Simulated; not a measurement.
# What PBEsol and r²SCAN cost for KNbCl6

The system is a crystal of composition KNbCl6. A relaxation of cell and atoms at the r²SCAN+rVV10 level (8 atoms, 6×6×2 k mesh) needed 55 s, on 4 threads of an Arm Neoverse V2. Every run below took under a minute.

Starting cell: 8 atoms, space group P4/mmm, edges of 4.315, 4.315 and 10.215 Å, angles of 90°, 23.78 Å³ per atom. Relaxation of cell and atoms, computed with an electronic-structure code. Settings: plane waves to 500 eV with PAW; a 6×6×2 k mesh; no spin polarisation. r²SCAN+rVV10 took 55 s on 4 threads of an Arm Neoverse V2. Result: relaxed volume 22.39 Å³/atom, no gap.

Starting cell: 8 atoms, space group P4/mmm, edges of 4.978, 4.978 and 9.939 Å, angles of 90°, 30.79 Å³ per atom. Relaxation of cell and atoms, computed with an electronic-structure code. Settings: plane waves to 420 eV with PAW; a 4×4×2 k mesh; no spin polarisation. PBEsol took 20 s on 4 threads of an Arm Neoverse V2. Result: relaxed volume 23.78 Å³/atom, no gap.

The r²SCAN+rVV10 run was launched with `dft run input.yaml --threads 4 --pin off --max-ram 4608MiB --backend cpu --events-out ev --progress --plain --runs-dir out`.

Each time is the wall time of a single run on a shared host, where other jobs can slow it. The times of the program are those of a development build of December 2026. Results belong to these settings; their convergence is not shown here.
